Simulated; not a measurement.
How long does r²SCAN take for Si3NH4?

Si3NH4 (SMILES [SiH3]N1[Si]=[SiH]1) has 8 atoms, and is taken here as neutral and with spin multiplicity 2. A run at the r²SCAN-D4/def2-SVP level (88 basis functions) finished in 1.6 s, on 2 threads of an Intel Xeon 6975P-C (Granite Rapids). Every run below took under ten seconds.

Neighbour distances: Si–Si 2.21 Å, Si–N 1.70 to 1.90 Å, Si–H 1.47 Å. Single points, computed with an electronic-structure code. Settings: unrestricted. Each one ran with 2 threads of an Intel Xeon 6975P-C (Granite Rapids).

Method     Basis                    Energy (hartree)  Wall time  Notes
r²SCAN-D4  def2-SVP (88 functions)  −925.14525        1.6 s      no search from other starts
HF         STO-3G (36 functions)    −912.77294        0.64 s

No cost ratio is given, since the runs differ in settings. ⟨S²⟩ of the unrestricted determinant reaches 1.04, against 0.75 for a pure spin state.

The r²SCAN-D4/def2-SVP run was launched with:
    dft run input.yaml --threads 2 --pin off --max-ram 4350MiB --events-out events.jsonl --progress --plain --runs-dir runs

Times are wall-clock times, each measured once on a shared host, where other jobs can slow it. The program was a development build of December 2026, and later builds may differ in speed. Unless noted, its times include a search for a lower state from other starts. The results hold for the settings shown, and need not be converged.
